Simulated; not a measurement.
# How long does r²SCAN take for YPb2?

The system is a crystal of composition YPb2. A run at the r²SCAN level (6 atoms, 6×6×6 k mesh) finished in 32 s, on 1 thread of an Arm Neoverse V1. Every run below took under a minute.

Starting cell: 6 atoms, space group P6_3/mmc, edges of 5.620, 5.620 and 6.587 Å, angles of 90°, 90° and 120°, 30.03 Å³ per atom. Relaxation of cell and atoms, run with an electronic-structure code. Settings: plane waves to 420 eV with PAW; a 6×6×6 k mesh; no spin polarisation. PBE took 55 s on 1 thread of an Arm Neoverse V1. Result: relaxed volume 29.88 Å³/atom, no gap.

Another cell: 6 atoms, space group P6_3/mmc, edges of 5.615, 5.615 and 6.566 Å, angles of 90°, 90° and 120°, 29.88 Å³ per atom. Single point with forces and stress, computed with an electronic-structure code. Settings: plane waves to 500 eV with PAW; a 6×6×6 k mesh; no spin polarisation. r²SCAN took 32 s on 1 thread of an Arm Neoverse V1. Result: no gap, pressure −1.1 GPa.

The r²SCAN run was launched with `dft run input.yaml --threads 1 --pin off --max-ram 2560MiB --backend cpu --events-out ev --progress --plain --runs-dir out`.

Times are wall-clock times, each measured once on a shared host, where other jobs can slow it. The program was a development build of December 2026, and later builds may differ in speed. The results hold for the settings shown, and need not be converged.
